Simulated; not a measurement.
# What LDA and CCSD(T) cost for VN2H3Cl2

VN2H3Cl2 (SMILES [NH]=[V]([NH2])([Cl])[Cl]) has 8 atoms, and is taken here as neutral and with spin multiplicity 1. A run at the CCSD(T)/def2-TZVPP level (252 basis functions) needed 9.3 min, on 4 threads of an Arm Neoverse V1. Every run below took under ten minutes.

Neighbour distances: V–Cl 2.17 Å, V–N 1.59 to 1.80 Å, N–H 1.01 Å. Single points, run with an electronic-structure code. Each one ran with 4 threads of an Arm Neoverse V1.

| Method | Basis | Energy (hartree) | Correlation energy (hartree) | HOMO–LUMO gap (eV) | Dipole (D) | Wall time | Notes |
| --- | --- | --- | --- | --- | --- | --- | --- |
| LDA | def2-TZVPP (252 functions) | −1969.98786 | – | 3.09 | – | 2.2 s |  |
| BLYP-D4 | def2-TZVPP (252 functions) | −1976.00053 | – | 3.10 | – | 3.6 s |  |
| B97M-V | def2-TZVPP (252 functions) | −1975.46565 | – | 3.50 | – | 16 s |  |
| r²SCAN-D4 | def2-TZVPP (252 functions) | −1975.82549 | – | 3.45 | 3.36 | 9.0 s | also forces |
| CAM-B3LYP-D4 | def2-TZVPP (252 functions) | −1975.95164 | – | 7.74 | – | 6.5 s |  |
| HSE06-D4 | def2-TZVPP (252 functions) | −1975.27188 | – | 4.55 | – | 6.0 s |  |
| PBE0-D4 | def2-TZVPP (252 functions) | −1975.30068 | – | 5.33 | – | 5.5 s |  |
| B2PLYP | def2-TZVPP (252 functions) | −1975.46955 | – | – | – | 11 s | 17 frozen orbitals |
| MP2 | def2-QZVPP (437 functions) | −1974.24996 | −1.59748 | – | – | 89 s | 17 frozen orbitals |
| RPA@PBE | def2-TZVPP (252 functions) | −1974.64649 | −2.14936 | – | – | 7.0 s | 17 frozen orbitals |
| CCSD(T) | def2-TZVPP (252 functions) | −1974.11843 | −1.51364 | – | – | 9.3 min | 17 frozen orbitals |

With matching settings and hardware, B2PLYP/def2-TZVPP took about 5.0 times as long as LDA/def2-TZVPP, RPA@PBE/def2-TZVPP about 3.2 times and CCSD(T)/def2-TZVPP about 250 times. No ratio to LDA/def2-TZVPP is drawn for r²SCAN-D4/def2-TZVPP or MP2/def2-QZVPP, since the runs differ in settings.

The CCSD(T)/def2-TZVPP run was launched with `dft run in.yaml --threads 4 --pin off --events-out ev --progress --plain --max-ram 10444MiB`.

Times are wall-clock times, each measured once on a shared host, where other jobs can slow it. The times of the program are those of a development build of December 2026. Unless noted, its times include a search for a lower state from other starts. Results belong to these settings; their convergence is not shown here.
